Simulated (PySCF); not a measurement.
# C4H2FOS: results and run times by method

C4H2FOS (SMILES [O-]c1sccc1F) has 9 atoms, and is taken here with a charge of −1 and with spin multiplicity 1. An NMR calculation at the PBE0/pcSseg-1 level (136 basis functions) finished in 16 s in PySCF, on 1 thread of an Intel Xeon Platinum 8488C (Sapphire Rapids).

Neighbour distances include: C–S 1.74 to 1.86 Å, C–F 1.39 Å, C–O 1.23 Å, C–C 1.35 to 1.40 Å. NMR calculations, computed with PySCF 2.14.0 (with in-house routines). Settings: density fitting. Each one ran with 1 thread of an Intel Xeon Platinum 8488C (Sapphire Rapids).

| Method | Basis | Mean C shielding (ppm) | Mean H shielding (ppm) | HOMO–LUMO gap (eV) | Wall time | Notes |
| --- | --- | --- | --- | --- | --- | --- |
| KT3 | pcSseg-1 (136 functions) | 64.2 | 26.25 | 3.55 | 9.0 s | continuum solvent, acetone |
| PBE | 3-21G (71 functions) | 97.3 | 28.73 | 3.45 | 7.9 s | also field gradients and a triplet excitation |
| PBE0 | pcSseg-1 (136 functions) | 57.1 | 26.63 | 5.18 | 16 s | also field gradients and fields on a grid |

No ratio to PBE/3-21G is drawn for PBE0/pcSseg-1, since the runs differ in settings.

Each time is the wall time of a single run on a host shared with other jobs, which makes it rough. Results belong to these settings; their convergence is not shown here.
